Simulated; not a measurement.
# The cost of calculations on LiO2Cl

The system is a crystal of composition LiO2Cl. A run at the PBE0 level (16 atoms, 4×4×2 k mesh) finished in 36 s, on 6 threads of an AMD EPYC 9R45 (Zen 5). Every run below took under five minutes.

Starting cell: 16 atoms, space group P4_2/ncm, edges of 4.722, 4.722 and 10.298 Å, angles of 90°, 14.35 Å³ per atom. Relaxations of cell and atoms, computed with an electronic-structure code. Settings: no spin polarisation.
- PBE (plane waves to 420 eV with PAW; 4×4×2 mesh): 2.8 min on 1 thread of an Intel Xeon at 2.5 GHz (Skylake/Cascade Lake); relaxed volume 15.62 Å³/atom, gap 2.69 eV
- r²SCAN (plane waves to 500 eV with PAW (an earlier set); 6×6×4 mesh): 20 s on 6 threads of an AMD EPYC 9R45 (Zen 5); relaxed volume 14.24 Å³/atom, gap 3.05 eV

No ratio is drawn from the two times, since the runs differ in hardware and settings.

Another cell: 16 atoms, space group P4_2/ncm, edges of 4.754, 4.754 and 10.077 Å, angles of 90°, 14.24 Å³ per atom. Single point with forces, stress, DOS, Bader charges, populations and fields on a grid, computed with an electronic-structure code. Settings: plane waves to 420 eV with PAW (an earlier set); a 4×4×2 k mesh; no spin polarisation. PBE0 took 36 s on 6 threads of an AMD EPYC 9R45 (Zen 5). Result: gap 5.22 eV, pressure −0.8 GPa, largest force 0.582 eV/Å.

The forces show that the atoms are well away from equilibrium.

The PBE0 run was launched with `dft run input.yaml --threads 6 --pin off --max-ram 14336MiB --backend cpu --events-out ev --progress --plain --runs-dir out`.

Each time is the wall time of a single run on a shared host, where other jobs can slow it. The times of the program are those of a development build of December 2026. Gaps are read on the k mesh, which can miss the band edges. Results belong to these settings; their convergence is not shown here.
